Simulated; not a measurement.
# C2H3BCl: results and run times by method

C2H3BCl has 7 atoms, and is taken here with a charge of −1 and with spin multiplicity 1. A run at the CCSD(T)/def2-TZVPPD level (213 basis functions) finished in 78 s, on 2 threads of an Arm Neoverse V2.

Neighbour distances include: C–C 1.29 Å, B–C 1.41 Å, Cl–H 1.32 Å, C–H 1.09 Å. No bond of normal length joins C2H2B and HCl, which come within 3.12 Å. Single points, computed with an electronic-structure code. Settings: def2-TZVPPD (213 functions). Each one ran with 2 threads of an Arm Neoverse V2.
- PBE-D4: 2.1 s; energy −562.66880 hartree
- r²SCAN-D4: 4.7 s; energy −562.89563 hartree
- B3LYP-D4: 3.3 s; energy −563.03110 hartree
- PBE0-D4: 3.0 s; energy −562.70321 hartree, HOMO–LUMO gap 2.37 eV
- ωB97M-V: 11 s; energy −562.91242 hartree
- CCSD(T) (8 frozen orbitals): 78 s; energy −562.25515 hartree, correlation energy −0.70341 hartree

At the same numerical settings on the same kind of machine, r²SCAN-D4 took about 2.2 times as long as PBE-D4, ωB97M-V about 5.2 times and CCSD(T) about 37 times. The highest filled level lies above zero in at least one run, where the extra charge is then held only by the finite basis.

The CCSD(T) run was launched with `dft run in.yaml --threads 2 --pin off --events-out ev --progress --plain --max-ram 4352MiB`.

Each time is the wall time of a single run on a host shared with other jobs, which makes it rough. The times of the program are those of a development build of December 2026. Unless noted, its times include a search for a lower state from other starts. Results belong to these settings; their convergence is not shown here.
